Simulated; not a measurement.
# C7H3NS at 3 levels of theory: results, times and hardware

C7H3NS (SMILES C#Cc1csc(C#N)c1) has 12 atoms, and is taken here as neutral and with spin multiplicity 1. A run at the CCSD(T)/def2-SVP level (145 basis functions) took 2.4 min, on 2 threads of an AMD EPYC (Zen 3). Every run below took under five minutes.

Neighbour distances: C–S 1.72 to 1.75 Å, C–N 1.18 Å, C–C 1.23 to 1.43 Å, C–H 1.08 to 1.10 Å. Single points, computed with an electronic-structure code. Hardware for each run: 2 threads of an AMD EPYC (Zen 3).
- MP2 (def2-TZVPP, 332 functions; 13 frozen orbitals): 69 s; energy −720.26483 hartree, correlation energy −1.43479 hartree
- CCSD(T) (def2-SVP, 145 functions; 13 frozen orbitals): 2.4 min; energy −719.59875 hartree, correlation energy −1.26895 hartree

No ratio is drawn from the two times, since the runs differ in settings.

Another geometry was used too. Neighbour distances: C–S 1.71 to 1.74 Å, C–N 1.15 Å, C–C 1.20 to 1.42 Å, C–H 1.05 to 1.08 Å. Single point, computed with an electronic-structure code. Settings: def2-SVP (145 functions); no search from other starts. r²SCAN-D4 took 8.7 s on 2 threads of an AMD EPYC (Zen 3). Result: energy −720.81786 hartree, HOMO–LUMO gap 3.79 eV.

The CCSD(T)/def2-SVP run was launched with `dft run input.yaml --threads 2 --pin off --max-ram 5220MiB --events-out events.jsonl --progress --plain --runs-dir runs`.

Each time is the wall time of a single run on a host shared with other jobs, which makes it rough. The program was a development build of December 2026, and later builds may differ in speed. Unless noted, its times include a search for a lower state from other starts. The results hold for the settings shown, and need not be converged.
